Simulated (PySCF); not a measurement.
How long does PBE0 take for C7H6O3?

C7H6O3 (SMILES O=C(O)C12C=CC(C=C1)O2) has 16 atoms, and is taken here as neutral and with spin multiplicity 1. A TDDFT calculation at the PBE0/def2-SVPD level (257 basis functions) finished in 59 s in PySCF, on 1 thread of an Arm Neoverse V1.

Neighbour distances: C–O 1.20 to 1.42 Å, C–C 1.32 to 1.54 Å, O–H 0.97 Å, C–H 1.07 to 1.08 Å. TDDFT calculation with polarisability and fields on a grid, computed with PySCF 2.14.0 (with in-house routines). Settings: def2-SVPD (257 functions); density fitting. PBE0 (6 singlets and 2 triplets) took 59 s on 1 thread of an Arm Neoverse V1. Result: lowest singlet excitation 4.63 eV, HOMO–LUMO gap 5.73 eV.

Neighbour distances: C–O 1.20 to 1.42 Å, C–C 1.32 to 1.54 Å, O–H 0.97 Å, C–H 1.07 to 1.08 Å. NMR calculation, run with PySCF 2.14.0 (with in-house routines). Settings: pcSseg-1 (200 functions); density fitting; continuum solvent, acetonitrile. KT2 took 27 s on 1 thread of an Arm Neoverse V1. Result: mean C shielding 52.0 ppm, mean H shielding 24.36 ppm, HOMO–LUMO gap 3.62 eV.

Times are wall-clock times, each measured once on a shared host, where other jobs can slow it. Results belong to these settings; their convergence is not shown here.
